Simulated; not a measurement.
# What LDA and r²SCAN cost for HgTl

The system is a crystal of composition HgTl. A relaxation of cell and atoms at the r²SCAN level (2 atoms, 12×12×12 k mesh) finished in 3.6 min, on 1 thread of an AMD EPYC 7R43 (Zen 3).

Starting cell: 2 atoms, space group R-3m, edges of 5.630 Å, angles of 37.7°, 29.94 Å³ per atom. Relaxations of cell and atoms, run with an electronic-structure code. Settings: a 12×12×12 k mesh; no spin polarisation. Each run used 1 thread of an AMD EPYC 7R43 (Zen 3).

| Method | Basis | Relaxed volume (Å³/atom) | Gap (eV) | Wall time |
| --- | --- | --- | --- | --- |
| LDA | PAW, 420 eV | 25.07 | none | 1.8 min |
| PBEsol | PAW, 420 eV | 26.40 | none | 97 s |
| r²SCAN | PAW, 500 eV | 28.54 | none | 3.6 min |

No ratio to LDA is drawn for r²SCAN, since the runs differ in settings.

The r²SCAN run was launched with `dft run input.yaml --threads 1 --pin off --max-ram 3072MiB --backend cpu --events-out ev --progress --plain --runs-dir out`.

Times are wall-clock times, each measured once on a shared host, where other jobs can slow it. The times of the program are those of a development build of December 2026. The results hold for the settings shown, and need not be converged.
